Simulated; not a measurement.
Timings for C2H8O3SSi2: r²SCAN, CCSD(T) and more

C2H8O3SSi2 (SMILES CS[Si]1(O)OC[SiH2]O1) has 16 atoms, and is taken here as neutral and with spin multiplicity 1. A run at the CCSD(T)/def2-SVP level (164 basis functions) finished in 65 s, on 4 threads of an Arm Neoverse V1. Every run below took under five minutes.

Neighbour distances include: Si–S 2.11 Å, C–S 1.82 Å, Si–O 1.64 to 1.68 Å, Si–C 1.92 Å. Single points, computed with an electronic-structure code. Hardware for each run: 4 threads of an Arm Neoverse V1.

Method   Basis                       Energy (hartree)  Correlation energy (hartree)  Wall time  Notes
MP2      def2-TZVPP (393 functions)  −1282.22810       −1.45469                      17 s       20 frozen orbitals
CCSD(T)  def2-SVP (164 functions)    −1281.27478       −1.24088                      65 s       20 frozen orbitals

No cost ratio is given, since the runs differ in settings.

Another geometry was used too. Neighbour distances include: Si–S 2.12 Å, C–S 1.82 Å, Si–O 1.61 to 1.65 Å, Si–C 1.92 Å. Single point, computed with an electronic-structure code. Settings: def2-SVP (164 functions); no search from other starts. r²SCAN-D4 took 2.8 s on 4 threads of an Arm Neoverse V1. Result: energy −1283.28928 hartree.

The CCSD(T)/def2-SVP run was launched with:
    dft run input.yaml --threads 4 --pin off --max-ram 7830MiB --events-out events.jsonl --progress --plain --runs-dir runs

Times are wall-clock times, each measured once on a host shared with other jobs, which makes it rough. The times of the program are those of a development build of December 2026. Unless noted, its times include a search for a lower state from other starts. The results hold for the settings shown, and need not be converged.
